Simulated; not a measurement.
The cost of calculations on CH6F2Si

CH6F2Si has 10 atoms, and is taken here as neutral and with spin multiplicity 1. A run at the CCSD(T)/def2-TZVPP level (219 basis functions) took 75 s, on 4 threads of an Arm Neoverse V1.

Neighbour distances: Si–F 1.60 to 1.62 Å, Si–C 2.13 Å, Si–H 1.47 to 1.65 Å, C–H 1.09 to 1.10 Å. The geometry comes from a search for a transition state. Single points, run with an electronic-structure code. Hardware for each run: 4 threads of an Arm Neoverse V1.

Method     Basis                       Energy (hartree)  Correlation energy (hartree)  HOMO–LUMO gap (eV)  Wall time  Notes
LDA        def2-TZVPP (219 functions)  −528.19694        –                             –                   0.90 s
PBE-D4     def2-TZVPP (219 functions)  −530.63280        –                             –                   1.4 s
B97M-V     def2-TZVPP (219 functions)  −530.88686        –                             –                   6.5 s
r²SCAN-D4  def2-TZVPP (219 functions)  −530.90155        –                             –                   3.1 s
HF         STO-3G (30 functions)       −522.35263        –                             –                   0.10 s
B3LYP-D4   def2-TZVPP (219 functions)  −531.06597        –                             –                   1.7 s
PBE0-D4    def2-TZVPP (219 functions)  −530.66766        –                             8.31                1.9 s
ωB97M-V    def2-TZVPP (219 functions)  −530.92101        –                             –                   6.0 s
B2PLYP     def2-TZVPP (219 functions)  −530.75912        –                             –                   3.7 s      8 frozen orbitals
MP2        def2-QZVPP (421 functions)  −530.23009        −0.92537                      –                   14 s       8 frozen orbitals
RPA@PBE    def2-TZVPP (219 functions)  −530.59189        −1.36533                      –                   3.4 s      8 frozen orbitals
CCSD(T)    def2-TZVPP (219 functions)  −530.19303        −0.90992                      –                   75 s       8 frozen orbitals

At the same numerical settings on the same kind of machine, B2PLYP/def2-TZVPP took about 2.5 times as long as PBE-D4/def2-TZVPP, RPA@PBE/def2-TZVPP about 2.3 times and CCSD(T)/def2-TZVPP about 52 times. No ratio to PBE-D4/def2-TZVPP is drawn for MP2/def2-QZVPP, since the runs differ in settings.

The CCSD(T)/def2-TZVPP run was launched with:
    dft run in.yaml --threads 4 --pin off --events-out ev --progress --plain --max-ram 9574MiB

Each time is the wall time of a single run on a host shared with other jobs, which makes it rough. The times of the program are those of a development build of December 2026. Unless noted, its times include a search for a lower state from other starts. Results belong to these settings; their convergence is not shown here.
